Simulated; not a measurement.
# Timings for CeTe2: PBE, HSE06 and more

The system is a crystal of composition CeTe2. A run at the HSE06 level (6 atoms, 6×6×4 k mesh) took 15 min, on 4 threads of an AMD EPYC 7571.

Starting cell: 6 atoms, space group P4/nmm, edges of 4.744, 4.744 and 8.363 Å, angles of 90°, 31.36 Å³ per atom. Relaxations of cell and atoms, computed with an electronic-structure code. Settings: no spin polarisation.
- PBE (plane waves to 420 eV with PAW; 6×6×4 mesh): 77 s on 4 threads of an Arm Neoverse V1; relaxed volume 30.56 Å³/atom, no gap
- r²SCAN (plane waves to 500 eV with PAW; 4×4×4 mesh): 30 s on 8 threads of an Intel Xeon 6975P-C (Granite Rapids); relaxed volume 30.72 Å³/atom, no gap

No cost ratio is given, since the runs differ in hardware and settings.

Another cell: 6 atoms, space group P4/nmm, edges of 4.552, 4.552 and 9.080 Å, angles of 90°, 31.35 Å³ per atom. Single point with forces and stress, run with an electronic-structure code. Settings: plane waves to 420 eV with PAW; a 6×6×4 k mesh; no spin polarisation. HSE06 took 15 min on 4 threads of an AMD EPYC 7571. Result: no gap, pressure −2.2 GPa, largest force 0.316 eV/Å.

The HSE06 run was launched with `dft run input.yaml --threads 4 --pin off --max-ram 8192MiB --backend cpu --events-out ev --progress --plain --runs-dir out`.

Times are wall-clock times, each measured once on a shared host, where other jobs can slow it. The times of the program are those of a development build of December 2026. Results belong to these settings; their convergence is not shown here.
